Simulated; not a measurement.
# What PBE and CCSD(T) cost for CH7BFNSn

CH7BFNSn (SMILES FBN[CH2][SnH3]) has 12 atoms, and is taken here as neutral and with spin multiplicity 1. A run at the CCSD(T)/def2-TZVPP level (272 basis functions) finished in 12 min, on 4 threads of an Arm Neoverse N1.

Neighbour distances include: Sn–C 2.17 Å, B–F 1.34 Å, C–N 1.45 Å, B–N 1.39 Å. Single points, computed with an electronic-structure code. Settings: core potential. Each one ran with 4 threads of an Arm Neoverse N1.

| Method | Basis | Energy (hartree) | Correlation energy (hartree) | HOMO–LUMO gap (eV) | Dipole (D) | Wall time | Notes |
| --- | --- | --- | --- | --- | --- | --- | --- |
| PBE-D4 | def2-TZVPP (272 functions) | −435.95288 | – | 5.21 | 2.04 | 5.5 s | also forces |
| r²SCAN-D4 | def2-TZVPP (272 functions) | −436.18339 | – | 5.82 | 2.04 | 11 s | also forces |
| B3LYP-D4 | def2-TZVPP (272 functions) | −436.31809 | – | 6.68 | 2.06 | 10 s | also forces |
| PBE0-D4 | def2-TZVPP (272 functions) | −435.98221 | – | 7.13 | – | 6.5 s |  |
| ωB97X-V | def2-TZVPP (272 functions) | −436.13231 | – | 11.13 | – | 17 s |  |
| B2PLYP | def2-TZVPP (272 functions) | −435.84475 | – | – | – | 13 s | 8 frozen orbitals |
| MP2 | def2-QZVPP (520 functions) | −435.37561 | −1.33979 | – | – | 55 s | 8 frozen orbitals |
| CCSD(T) | def2-TZVPP (272 functions) | −435.16408 | −1.14030 | – | – | 12 min | 8 frozen orbitals |

With matching settings and hardware, r²SCAN-D4/def2-TZVPP took about 1.9 times as long as PBE-D4/def2-TZVPP, and B3LYP-D4/def2-TZVPP about 1.8 times. No ratio to PBE-D4/def2-TZVPP is drawn for the other higher levels, since the runs differ in settings.

The CCSD(T)/def2-TZVPP run was launched with `dft run in.yaml --threads 4 --pin off --events-out ev --progress --plain --max-ram 10444MiB`.

Each time is the wall time of a single run on a host shared with other jobs, which makes it rough. The program was a development build of December 2026, and later builds may differ in speed. Unless noted, its times include a search for a lower state from other starts. Results belong to these settings; their convergence is not shown here.
